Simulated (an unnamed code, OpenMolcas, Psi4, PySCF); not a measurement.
# AsH2: results and run times by method

AsH2 has 3 atoms, and is taken here with a charge of +1 and with spin multiplicity 1. A run at the full CI/cc-pVTZ level (71 basis functions) finished in 44 s in the unnamed code, on one NVIDIA H100 GPU and 2 threads of an AMD EPYC 7R13 (Zen 3).

Neighbour distances: As–H 1.53 Å. The geometry need not be a minimum. Single points, computed with the unnamed code.

| Method | Basis | Energy (hartree) | Correlation energy (hartree) | Wall time | Hardware | Notes |
| --- | --- | --- | --- | --- | --- | --- |
| PBE | cc-pVTZ (71 functions) | −2236.38748 | – | 1.0 s | 1 thread, AMD EPYC 7R13 (Zen 3) | unrestricted |
| r²SCAN | cc-pVTZ (71 functions) | −2236.71112 | – | 3.9 s | 1 thread, AMD EPYC 7R13 (Zen 3) | unrestricted |
| HF | cc-pVTZ (71 functions) | −2235.05785 | – | 1.5 s | 1 thread, AMD EPYC 7R13 (Zen 3) | unrestricted |
| B3LYP | cc-pVTZ (71 functions) | −2236.77689 | – | 1.6 s | 1 thread, AMD EPYC 7R13 (Zen 3) | unrestricted |
| PBE0 | cc-pVTZ (71 functions) | −2236.45350 | – | 2.1 s | 1 thread, AMD EPYC 7R13 (Zen 3) | unrestricted |
| ωB97M-V | cc-pVTZ (71 functions) | −2236.60035 | – | 8.5 s | 1 thread, AMD EPYC 7R13 (Zen 3) | unrestricted |
| B2PLYP | cc-pVTZ (71 functions) | −2236.31760 | – | 2.5 s | 1 thread, AMD EPYC 7R13 (Zen 3) | 14 frozen orbitals; unrestricted |
| MP2 | def2-mTZVP (42 functions) | −2235.08174 | −0.07586 | 0.81 s | 1 thread, Arm Neoverse V2 | 14 frozen orbitals; unrestricted; also forces |
| RPA@PBE | cc-pVTZ (71 functions) | −2235.27603 | −0.24054 | 1.4 s | 1 thread, AMD EPYC 7R13 (Zen 3) | 14 frozen orbitals; unrestricted |
| SC-NEVPT2(4,3) | def2-SVPD (54 functions) | −2234.82890 | – | 2.6 s | 1 thread, Arm Neoverse V2 | frozen core; also forces |
| CCSD(T) | cc-pVTZ (71 functions) | −2235.19714 | −0.14092 | 0.75 s | 1 thread, AMD EPYC 7R13 (Zen 3) | 14 frozen orbitals |
| CCSD(T) | def2-QZVPP (149 functions) | −2235.20721 | −0.14761 | 7.0 s | 1 thread, Arm Neoverse V1 | 14 frozen orbitals |
| CCSDT | cc-pVDZ (37 functions) | −2235.10070 | −0.11853 | 0.87 s | 1 thread, Arm Neoverse V1 | 14 frozen orbitals |
| CCSDT(Q) | cc-pVTZ (71 functions) | −2235.19790 | −0.14168 | 6.5 s | 1 thread, AMD EPYC 7R13 (Zen 3) | 14 frozen orbitals |
| CCSDTQ | cc-pVTZ (71 functions) | −2235.19793 | −0.14170 | 13 s | 1 × NVIDIA H100 + 2 threads, AMD EPYC 7R13 (Zen 3) | 14 frozen orbitals |
| full CI | cc-pVTZ (71 functions) | −2235.19793 | – | 44 s | 1 × NVIDIA H100 + 2 threads, AMD EPYC 7R13 (Zen 3) | 14 frozen orbitals |

No ratio to PBE/cc-pVTZ is drawn for the higher levels, because of different hardware or settings or searches for a lower state. ⟨S²⟩ of the unrestricted determinant reaches 0.27, against 0.00 for a pure spin state. CCSDTQ/cc-pVTZ lies 0.79 millihartree below CCSD(T)/cc-pVTZ.

Neighbour distances: As–H 1.53 Å. Single points, computed with Psi4 1.11. Settings: cc-pVTZ (71 functions). Hardware for each run: 1 thread of an Intel Xeon at 2.5 GHz (Skylake/Cascade Lake).

| Method | Energy (hartree) | Correlation energy (hartree) | HOMO–LUMO gap (eV) | Notes |
| --- | --- | --- | --- | --- |
| PBE | −2236.38741 | – | 1.97 |  |
| r²SCAN | −2236.71111 | – | 2.44 | also forces |
| HF | −2235.05627 | – | 10.76 |  |
| PBE0 | −2236.45351 | – | 4.22 |  |
| B2PLYP | −2236.34035 | – | – | 9 frozen orbitals; density fitting for correlation |
| MP2 | −2235.23679 | −0.18052 | – | 9 frozen orbitals |
| MP3 | −2235.25252 | −0.19625 | – | 9 frozen orbitals |
| CCSD(T) | −2235.26633 | −0.21005 | – | 9 frozen orbitals |

MP2 gives 86 % of the correlation energy of CCSD(T).

The geometry is the same as just above. Single points, computed with OpenMolcas 26.06. Settings: cc-pVTZ (71 functions). Hardware for each run: 1 thread of an Intel Xeon Platinum 8259CL (Cascade Lake).

| Method | Energy (hartree) | Correlation energy (hartree) | HOMO–LUMO gap (eV) | Notes |
| --- | --- | --- | --- | --- |
| PBE | −2236.38739 | – | 1.97 |  |
| r²SCAN | −2236.71116 | – | 2.44 |  |
| HF | −2235.05627 | – | 10.76 |  |
| B3LYP | −2236.77689 | – | 3.71 |  |
| B2PLYP | −2236.34035 | – | – | 9 frozen orbitals |
| MP2 | −2235.23679 | −0.18052 | – | 9 frozen orbitals |
| CCSD(T) | −2235.26633 | −0.21005 | – | 9 frozen orbitals |

MP2 gives 86 % of the correlation energy of CCSD(T).

Neighbour distances: As–H 1.53 Å. Single points, run with PySCF 2.14.0. Settings: def2-TZVPP (76 functions); density fitting. Each one ran with 1 thread of an AMD EPYC (Zen 3).

| Method | Energy (hartree) | HOMO–LUMO gap (eV) | Notes |
| --- | --- | --- | --- |
| PBE-D4 | −2236.34700 | 1.95 |  |
| r²SCAN-D4 | −2236.66972 | 2.42 |  |
| PBE0-D4 | −2236.41239 | 4.21 |  |
| PBE-QIDH | −2236.04091 | – | 14 frozen orbitals |

The full CI/cc-pVTZ run was launched with `dft run in.yaml --threads 2 --pin off --events-out ev --progress --plain --max-ram 31488MiB --backend cuda --devices 0, --max-vram 37GiB`.

Times are wall-clock times, each measured once on a shared host, where other jobs can slow it. Other jobs may have used the GPU too. The unnamed code was a development build of December 2026, and later builds may differ in speed. Unless noted, its times include a search for a lower state from other starts. Results belong to these settings; their convergence is not shown here.
